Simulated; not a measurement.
# ZnSiPH2: results and run times by method

ZnSiPH2 has 5 atoms, and is taken here as neutral and with spin multiplicity 2. A run at the r²SCAN-D4/def2-SVP level (77 basis functions) took 5.4 s, on 1 thread of an Arm Neoverse V1. Every run below took under a minute.

Neighbour distances: Zn–P 2.48 Å, Si–P 2.19 Å, P–H 1.39 Å, Si–H 1.50 Å. Single points, run with an electronic-structure code. Settings: unrestricted. Each run used 1 thread of an Arm Neoverse V1.
- r²SCAN-D4 (def2-SVP, 77 functions; no search from other starts): 5.4 s; energy −2410.84692 hartree
- HF (STO-3G, 38 functions): 12 s; energy −2381.06628 hartree

No cost ratio is given, since the runs differ in settings. ⟨S²⟩ of the unrestricted determinant reaches 1.84, against 0.75 for a pure spin state.

The r²SCAN-D4/def2-SVP run was launched with `dft run input.yaml --threads 1 --pin off --max-ram 2610MiB --events-out events.jsonl --progress --plain --runs-dir runs`.

Times are wall-clock times, each measured once on a shared host, where other jobs can slow it. The times of the program are those of a development build of December 2026. Unless noted, its times include a search for a lower state from other starts. The results hold for the settings shown, and need not be converged.
